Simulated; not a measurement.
# Timings for C3H4BBrN2: r²SCAN, CCSD(T) and more

C3H4BBrN2 (SMILES Bn1nccc1Br) has 11 atoms, and is taken here as neutral and with spin multiplicity 1. A run at the CCSD(T)/def2-SVP level (136 basis functions) needed 80 s, on 2 threads of an Intel Xeon at 2.5 GHz (Skylake/Cascade Lake). Every run below took under five minutes.

Neighbour distances include: C–Br 1.86 Å, N–N 1.38 Å, C–N 1.31 to 1.39 Å, C–C 1.37 to 1.43 Å. Single points, computed with an electronic-structure code. Hardware for each run: 2 threads of an Intel Xeon at 2.5 GHz (Skylake/Cascade Lake).
- MP2 (def2-TZVPP, 290 functions; 15 frozen orbitals): 35 s; energy −2823.24903 hartree, correlation energy −1.24913 hartree
- CCSD(T) (def2-SVP, 136 functions; 15 frozen orbitals): 80 s; energy −2822.50320 hartree, correlation energy −1.10026 hartree

No cost ratio is given, since the runs differ in settings.

Another geometry was used too. Neighbour distances include: C–Br 1.87 Å, N–N 1.35 Å, C–N 1.30 to 1.38 Å, C–C 1.36 to 1.42 Å. Single point, computed with an electronic-structure code. Settings: def2-SVP (136 functions); no search from other starts. r²SCAN-D4 took 4.8 s on 2 threads of an Intel Xeon at 2.5 GHz (Skylake/Cascade Lake). Result: energy −2824.56885 hartree, HOMO–LUMO gap 3.95 eV.

The CCSD(T)/def2-SVP run was launched with `dft run input.yaml --threads 2 --pin off --max-ram 5220MiB --events-out events.jsonl --progress --plain --runs-dir runs`.

Times are wall-clock times, each measured once on a host shared with other jobs, which makes it rough. The program was a development build of December 2026, and later builds may differ in speed. Unless noted, its times include a search for a lower state from other starts. The results hold for the settings shown, and need not be converged.
